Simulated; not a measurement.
# Timings for C2H8N2Si: ωB97X and revPBE0

C2H8N2Si has 13 atoms, and is taken here with a charge of +1 and with spin multiplicity 2. A run at the revPBE0/aug-cc-pVTZ level (418 basis functions) needed 36 s, on 4 threads of an Intel Xeon Platinum 8488C (Sapphire Rapids).

Neighbour distances include: Si–C 1.89 Å, C–N 1.27 to 1.45 Å, C–C 1.52 Å, Si–H 1.48 to 1.49 Å. Single points with forces, run with an electronic-structure code. Settings: unrestricted. Each one ran with 4 threads of an Intel Xeon Platinum 8488C (Sapphire Rapids).

| Method | Basis | Energy (hartree) | Wall time | Notes |
| --- | --- | --- | --- | --- |
| revPBE0 | aug-cc-pVTZ (418 functions) | −479.59353 | 36 s |  |
| ωB97X | 6-31G* (90 functions) | −479.56874 | 3.0 s | no search from other starts |

No ratio is drawn from the two times, since the runs differ in settings.

The revPBE0/aug-cc-pVTZ run was launched with `dft run in.yaml --threads 4 --pin off --events-out ev --progress --plain --max-ram 10444MiB`.

Times are wall-clock times, each measured once on a host shared with other jobs, which makes it rough. The program was a development build of December 2026, and later builds may differ in speed. Unless noted, its times include a search for a lower state from other starts. Results belong to these settings; their convergence is not shown here.
